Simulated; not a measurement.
# The cost of calculations on C7H8O

C7H8O (SMILES C=CCC(=C=O)C=C) has 16 atoms, and is taken here as neutral and with spin multiplicity 1. A run at the r²SCAN-D4/def2-SVP level (152 basis functions) needed 2.0 s, on 4 threads of an Arm Neoverse V1.

Neighbour distances: C–O 1.16 Å, C–C 1.30 to 1.52 Å, C–H 1.08 to 1.09 Å. Single points, run with an electronic-structure code. Hardware for each run: 4 threads of an Arm Neoverse V1.

| Method | Basis | Energy (hartree) | Wall time | Notes |
| --- | --- | --- | --- | --- |
| r²SCAN-D4 | def2-SVP (152 functions) | −346.24496 | 2.0 s | no search from other starts |
| HF | STO-3G (48 functions) | −340.18255 | 0.20 s |  |

No ratio is drawn from the two times, since the runs differ in settings.

The r²SCAN-D4/def2-SVP run was launched with `dft run input.yaml --threads 4 --pin off --max-ram 8700MiB --events-out events.jsonl --progress --plain --runs-dir runs`.

Times are wall-clock times, each measured once on a shared host, where other jobs can slow it. The times of the program are those of a development build of December 2026. Unless noted, its times include a search for a lower state from other starts. Results belong to these settings; their convergence is not shown here.
